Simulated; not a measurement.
# The cost of calculations on SiH5

SiH5 has 6 atoms, and is taken here with a charge of +1 and with spin multiplicity 1. A geometry optimisation at the MP2/def2-TZVPP level (112 basis functions) finished in 4.7 s, on 2 threads of an Arm Neoverse V2. Every run below took under a minute.

Neighbour distances at the start: Si–H 1.47 Å. No bond of normal length joins H, H and SiH3, which come within 0.79 Å. Geometry optimisations, computed with an electronic-structure code.

| Method | Basis | Energy (hartree) | Correlation energy (hartree) | Wall time | Hardware | Notes |
| --- | --- | --- | --- | --- | --- | --- |
| PBE-D4 | def2-TZVPP (112 functions) | −291.97417 | – | 6.2 s | 2 threads, Arm Neoverse N1 |  |
| r²SCAN-D4 | def2-TZVPP (112 functions) | −292.10404 | – | 11 s | 2 threads, Arm Neoverse N1 |  |
| B3LYP-D4 | def2-TZVPP (112 functions) | −292.17041 | – | 8.5 s | 2 threads, Arm Neoverse N1 |  |
| B2PLYP | def2-TZVPP (112 functions) | −292.00989 | – | 20 s | 2 threads, Arm Neoverse N1 | 5 frozen orbitals |
| MP2 | def2-TZVPP (112 functions) | −291.65197 | −0.14297 | 4.7 s | 2 threads, Arm Neoverse V2 | 5 frozen orbitals |
| CCSD(T) | cc-pV(T+d)Z | −291.69054 | −0.17656 | 36 s | 2 threads, Arm Neoverse V2 | 5 frozen orbitals |

No ratio to PBE-D4/def2-TZVPP is drawn for the higher levels, because of different hardware or settings or possibly different numbers of steps.

The MP2/def2-TZVPP run was launched with `dft run input.yaml --threads 2 --pin off --max-ram 5120MiB --backend cpu --events-out ev --progress --plain --runs-dir out`.

Times are wall-clock times, each measured once on a host shared with other jobs, which makes it rough. The times of the program are those of a development build of December 2026. Unless noted, its times include a search for a lower state from other starts. The results hold for the settings shown, and need not be converged.
